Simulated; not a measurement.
Timings for C5H10N2: r²SCAN, CCSD(T) and more

C5H10N2 (SMILES CNC1C=NCC1) has 17 atoms, and is taken here as neutral and with spin multiplicity 1. A run at the CCSD(T)/def2-SVP level (148 basis functions) finished in 33 s, on 4 threads of an Arm Neoverse V2.

Neighbour distances: C–N 1.27 to 1.47 Å, C–C 1.52 to 1.56 Å, N–H 1.02 Å, C–H 1.10 to 1.11 Å. Single points, computed with an electronic-structure code. Hardware for each run: 4 threads of an Arm Neoverse V2.

Method   Basis                       Energy (hartree)  Correlation energy (hartree)  Wall time  Notes
MP2      def2-TZVPP (357 functions)  −305.38875        −1.25098                      9.0 s      7 frozen orbitals
CCSD(T)  def2-SVP (148 functions)    −304.92552        −1.12683                      33 s       7 frozen orbitals

No cost ratio is given, since the runs differ in settings.

Another geometry was used too. Neighbour distances: C–N 1.26 to 1.45 Å, C–C 1.51 to 1.55 Å, N–H 1.02 Å, C–H 1.08 to 1.10 Å. Single point, run with an electronic-structure code. Settings: def2-SVP (148 functions); no search from other starts. r²SCAN-D4 took 1.6 s on 4 threads of an Arm Neoverse V2. Result: energy −305.61053 hartree.

The CCSD(T)/def2-SVP run was launched with:
    dft run input.yaml --threads 4 --pin off --max-ram 7830MiB --events-out events.jsonl --progress --plain --runs-dir runs

Times are wall-clock times, each measured once on a host shared with other jobs, which makes it rough. The times of the program are those of a development build of December 2026. Unless noted, its times include a search for a lower state from other starts. The results hold for the settings shown, and need not be converged.
